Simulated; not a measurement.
# SnSi2NH3 at 2 levels of theory: results, times and hardware

SnSi2NH3 (SMILES N1=[Si]=[SnH][SiH2]1) has 7 atoms, and is taken here as neutral and with spin multiplicity 1. A run at the r²SCAN-D4/def2-SVP level (91 basis functions) took 1.7 s, on 1 thread of an Intel Xeon 6975P-C (Granite Rapids). Every run below took under ten seconds.

Neighbour distances: Sn–Si 2.57 to 2.80 Å, Si–N 1.62 to 1.72 Å, Sn–H 1.81 Å, Si–H 1.46 to 1.47 Å. Single points, run with an electronic-structure code. Each run used 1 thread of an Intel Xeon 6975P-C (Granite Rapids).

| Method | Basis | Energy (hartree) | HOMO–LUMO gap (eV) | Wall time | Notes |
| --- | --- | --- | --- | --- | --- |
| r²SCAN-D4 | def2-SVP (91 functions) | −849.59681 | 2.68 | 1.7 s | no search from other starts; core potential |
| HF | STO-3G (53 functions) | −6589.92776 | – | 0.68 s |  |

No ratio is drawn from the two times, since the runs differ in settings.

The r²SCAN-D4/def2-SVP run was launched with `dft run input.yaml --threads 1 --pin off --max-ram 2610MiB --events-out events.jsonl --progress --plain --runs-dir runs`.

Times are wall-clock times, each measured once on a host shared with other jobs, which makes it rough. The times of the program are those of a development build of December 2026. Unless noted, its times include a search for a lower state from other starts. The results hold for the settings shown, and need not be converged.
